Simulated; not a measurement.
# SrAu2Sn2: results and run times by method

The system is a crystal of composition SrAu2Sn2. A run at the r²SCAN level (10 atoms, 8×8×4 k mesh) finished in 1.9 min, on 2 threads of an Arm Neoverse V2.

Cell: 10 atoms, space group P4/nmm, edges of 4.688, 4.688 and 11.441 Å, angles of 90°, 25.14 Å³ per atom. Single points with forces and stress, run with an electronic-structure code. Settings: no spin polarisation.
- PBE (plane waves to 420 eV with PAW; 4×4×2 mesh): 15 s on 1 thread of an Arm Neoverse V1; no gap, pressure 1.9 GPa, largest force 0.155 eV/Å
- r²SCAN (plane waves to 500 eV with PAW; 8×8×4 mesh; also Bader charges and fields on a grid): 1.9 min on 2 threads of an Arm Neoverse V2; no gap, pressure −0.1 GPa, largest force 0.123 eV/Å

No ratio is drawn from the two times, since the runs differ in hardware and settings.

Starting cell: 10 atoms, space group P4/nmm, edges of 4.787, 4.787 and 11.198 Å, angles of 90°, 25.66 Å³ per atom. Relaxation of cell and atoms, run with an electronic-structure code. Further output: DOS, populations and fields on a grid. Settings: plane waves to 500 eV with PAW; a 7×7×3 k mesh; no spin polarisation; started from an earlier run. r²SCAN took 4.3 min on 2 threads of an Arm Neoverse V1. Result: relaxed volume 25.15 Å³/atom, no gap.

The r²SCAN (single point) run was launched with `dft run input.yaml --threads 2 --pin off --max-ram 4096MiB --backend cpu --events-out ev --progress --plain --runs-dir out`.

Times are wall-clock times, each measured once on a shared host, where other jobs can slow it. The times of the program are those of a development build of December 2026. Results belong to these settings; their convergence is not shown here.
